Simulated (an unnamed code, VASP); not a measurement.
# What PBE and HSE06 cost for Cs

The system is a crystal of composition Cs. A run at the HSE06 level (1 atom, 4×4×4 k mesh) needed 13 s in the unnamed code, on 2 threads of an Arm Neoverse V2.

Cell: 1 atom, space group Fm-3m, edges of 5.584 Å, angles of 60°, 123.10 Å³ per atom. Single points with forces and stress, run with the unnamed code. Settings: no spin polarisation.
- PBE (all-electron LAPW; 14×14×14 mesh): 14 s on 2 threads of an Arm Neoverse V2; no gap, pressure −0.1 GPa
- r²SCAN (plane waves to 500 eV with PAW; 6×6×6 mesh): 4.8 s on 2 threads of an AMD EPYC 7R43 (Zen 3); no gap, pressure 0.0 GPa
- HSE06 (plane waves to 420 eV with PAW; 4×4×4 mesh; also DOS and fields on a grid): 13 s on 2 threads of an Arm Neoverse V2; no gap, pressure 0.0 GPa
- PBE0 (plane waves to 420 eV with PAW; 4×4×4 mesh; also DOS and fields on a grid): 13 s on 2 threads of an Arm Neoverse V2; no gap, pressure 0.0 GPa

No ratio to PBE is drawn for r²SCAN, HSE06 or PBE0, since the runs differ in hardware or settings.

The starting cell is the same as above. Relaxations of cell and atoms, computed with VASP 6.6.1. Settings: no spin polarisation.
- PBEsol (plane waves to 500 eV with PAW (Cs_sv); 12×12×12 mesh): relaxed volume 108.47 Å³/atom, no gap
- r²SCAN (plane waves to 600 eV with PAW (Cs_sv); 10×10×10 mesh): relaxed volume 124.81 Å³/atom, no gap

No cost ratio is given, since the runs differ in hardware and settings.

The HSE06 run was launched with `dft run input.yaml --threads 2 --pin off --max-ram 5632MiB --backend cpu --events-out ev --progress --plain --runs-dir out`.

Times are wall-clock times, each measured once on a shared host, where other jobs can slow it. The times of the unnamed code are those of a development build of December 2026. Results belong to these settings; their convergence is not shown here.
